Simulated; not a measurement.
# Timings for C4H2ClFN2: HF and r²SCAN

C4H2ClFN2 (SMILES Fc1nnccc1Cl) has 10 atoms, and is taken here as neutral and with spin multiplicity 1. A run at the r²SCAN-D4/def2-SVP level (126 basis functions) finished in 2.4 s, on 2 threads of an Arm Neoverse V2. Every run below took under ten seconds.

Neighbour distances include: C–Cl 1.72 Å, C–F 1.33 Å, N–N 1.30 Å, C–N 1.31 to 1.32 Å. Single points, computed with an electronic-structure code. Hardware for each run: 2 threads of an Arm Neoverse V2.
- r²SCAN-D4 (def2-SVP, 126 functions; no search from other starts): 2.4 s; energy −822.49368 hartree
- HF (STO-3G, 46 functions): 0.24 s; energy −810.80882 hartree

No ratio is drawn from the two times, since the runs differ in settings.

The r²SCAN-D4/def2-SVP run was launched with `dft run input.yaml --threads 2 --pin off --max-ram 4350MiB --events-out events.jsonl --progress --plain --runs-dir runs`.

Times are wall-clock times, each measured once on a shared host, where other jobs can slow it. The times of the program are those of a development build of December 2026. Unless noted, its times include a search for a lower state from other starts. The results hold for the settings shown, and need not be converged.
